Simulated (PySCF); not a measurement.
# The cost of calculations on C17H21OP

C17H21OP (SMILES CC(C)(C)P(=O)(Cc1ccccc1)c1ccccc1) has 40 atoms, and is taken here as neutral and with spin multiplicity 1. An NMR calculation at the PBE0/pcSseg-2 level (985 basis functions) needed 3.5 min in PySCF, on 4 threads of an Intel Xeon Platinum 8259CL (Cascade Lake). Every run below took under five minutes.

Neighbour distances: P–O 1.51 Å, C–P 1.82 to 1.86 Å, C–C 1.39 to 1.53 Å, C–H 1.09 to 1.10 Å. NMR calculations, computed with PySCF 2.14.0 (with in-house routines). Settings: pcSseg-2 (985 functions); density fitting. Each one ran with 4 threads of an Intel Xeon Platinum 8259CL (Cascade Lake).

| Method | Mean C shielding (ppm) | Mean H shielding (ppm) | HOMO–LUMO gap (eV) | Wall time |
| --- | --- | --- | --- | --- |
| KT3 | 81.5 | 27.10 | 4.07 | 1.9 min |
| PBE0 | 75.9 | 26.87 | 5.91 | 3.5 min |

No ratio is drawn from the two times, since the runs differ in settings.

Each time is the wall time of a single run on a host shared with other jobs, which makes it rough. Results belong to these settings; their convergence is not shown here.
